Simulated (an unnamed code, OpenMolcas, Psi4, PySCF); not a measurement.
C2F6 at 21 levels of theory: results, times and hardware

C2F6 (SMILES FC(F)(F)C(F)(F)F) has 8 atoms, and is taken here as neutral and with spin multiplicity 1. A run at the CCSD(T)/def2-TZVPP level (248 basis functions) took 18 s in the unnamed code, on one NVIDIA H100 GPU and 2 threads of an AMD EPYC 7R13 (Zen 3).

Neighbour distances: C–F 1.33 Å, C–C 1.55 Å. Single points, run with the unnamed code.

Method     Basis                         Energy (hartree)  Correlation energy (hartree)  HOMO–LUMO gap (eV)  Wall time  Hardware                                            Notes
LDA        def2-TZVPP (248 functions)    −671.13831        –                             10.15               2.4 s      2 threads, AMD EPYC 7R13 (Zen 3)
revPBE-D4  def2-TZVPP (248 functions)    −675.37198        –                             10.35               3.5 s      2 threads, AMD EPYC 7R13 (Zen 3)
B97M-V     def2-TZVPP (248 functions)    −675.37001        –                             11.50               14 s       2 threads, AMD EPYC 7R13 (Zen 3)
r²SCAN-D4  def2-TZVPP (248 functions)    −675.30726        –                             11.21               7.0 s      2 threads, AMD EPYC 7R13 (Zen 3)                    also forces
HSE06-D4   def2-TZVPP (248 functions)    −674.91097        –                             12.68               6.0 s      2 threads, AMD EPYC 7R13 (Zen 3)
LC-ωPBE    def2-TZVPP (248 functions)    −675.21414        –                             18.81               4.0 s      2 threads, AMD EPYC 7R13 (Zen 3)
PBE0-D4    def2-TZVPP (248 functions)    −674.93817        –                             13.49               5.5 s      2 threads, AMD EPYC 7R13 (Zen 3)
B2PLYP     def2-TZVPP (248 functions)    −675.20675        –                             –                   11 s       2 threads, AMD EPYC 7R13 (Zen 3)                    8 frozen orbitals
MP2        ANO-RCC-VTZP (240 functions)  −675.05707        −1.80360                      –                   15 s       2 threads, AMD EPYC 7R13 (Zen 3)                    8 frozen orbitals
RPA@PBE    def2-TZVPP (248 functions)    −675.23455        −2.65846                      –                   9.5 s      2 threads, AMD EPYC 7R13 (Zen 3)                    8 frozen orbitals
CCSD(T)    def2-TZVPP (248 functions)    −674.53235        −1.85066                      –                   18 s       1 × NVIDIA H100 + 2 threads, AMD EPYC 7R13 (Zen 3)  8 frozen orbitals

On like hardware and at like settings, PBE0-D4/def2-TZVPP took about 0.41 times as long as B97M-V/def2-TZVPP, and B2PLYP/def2-TZVPP about 0.81 times. A ratio under one can come from fewer iterations or a quieter host. No ratio to B97M-V/def2-TZVPP is drawn for MP2/ANO-RCC-VTZP, RPA@PBE/def2-TZVPP or CCSD(T)/def2-TZVPP, because of different hardware or settings or possibly different loads on the hosts. A busy host probably lengthened the run of CCSD(T)/def2-TZVPP.

Neighbour distances: C–F 1.33 Å, C–C 1.55 Å. Single points, run with Psi4 1.11. Settings: 6-31G* (112 functions).

Method      Energy (hartree)  Correlation energy (hartree)  HOMO–LUMO gap (eV)  Hardware                                             Notes
SVWN5       −670.81396        –                             10.26               1 thread, Intel Xeon Platinum 8375C (Ice Lake)       also forces
TPSS        −675.30135        –                             10.83               1 thread, Intel Xeon Platinum 8375C (Ice Lake)       also forces
HF          −672.37654        –                             23.89               1 thread, Intel Xeon 6975P-C (Granite Rapids)        also forces
B3LYP       −675.24748        –                             13.15               1 thread, Intel Xeon Platinum 8375C (Ice Lake)       also forces
DSD-PBEP86  −674.12250        –                             –                   1 thread, Intel Xeon 6975P-C (Granite Rapids)        8 frozen orbitals; density fitting for correlation
MP2         −673.63282        −1.25629                      –                   1 thread, Intel Xeon 6975P-C (Granite Rapids)        8 frozen orbitals
MP3         −673.62504        −1.24851                      –                   1 thread, Intel Xeon Platinum 8259CL (Cascade Lake)  8 frozen orbitals
CCSD        −673.64482        −1.26828                      –                   1 thread, AMD EPYC 7R43 (Zen 3)                      8 frozen orbitals

MP2 gives 99 % of the correlation energy of CCSD.

The geometry is the same as just above. Single points, computed with PySCF 2.14.0. Settings: 6-31G* (112 functions). Each one ran with 1 thread of an Intel Xeon at 2.5 GHz (Skylake/Cascade Lake).

Method  Energy (hartree)  HOMO–LUMO gap (eV)  Notes
PBE     −674.61071        10.44
r²SCAN  −674.98120        11.38
PBE0    −674.62094        13.74
B2PLYP  −674.73072        –                   8 frozen orbitals

The geometry is the same as just above. Single points, computed with OpenMolcas 26.06. Settings: 6-31G* (112 functions). Hardware for each run: 1 thread of an Intel Xeon Platinum 8259CL (Cascade Lake).

Method  Energy (hartree)  Correlation energy (hartree)  HOMO–LUMO gap (eV)  Notes
PBE     −674.61071        –                             10.44               also forces
r²SCAN  −674.98120        –                             11.38               also forces
HF      −672.37654        –                             23.89               also forces
PBE0    −674.62094        –                             13.74               also forces
B2PLYP  −674.73072        –                             –                   8 frozen orbitals
MP2     −673.63282        −1.25629                      –                   8 frozen orbitals

The CCSD(T)/def2-TZVPP run was launched with:
    dft run in.yaml --threads 2 --pin off --events-out ev --progress --plain --max-ram 32768MiB --backend cuda --devices 0, --max-vram 18GiB

Each time is the wall time of a single run on a host shared with other jobs, which makes it rough. Other jobs may have used the GPU too. The unnamed code was a development build of December 2026, and later builds may differ in speed. Unless noted, its times include a search for a lower state from other starts. The results hold for the settings shown, and need not be converged.
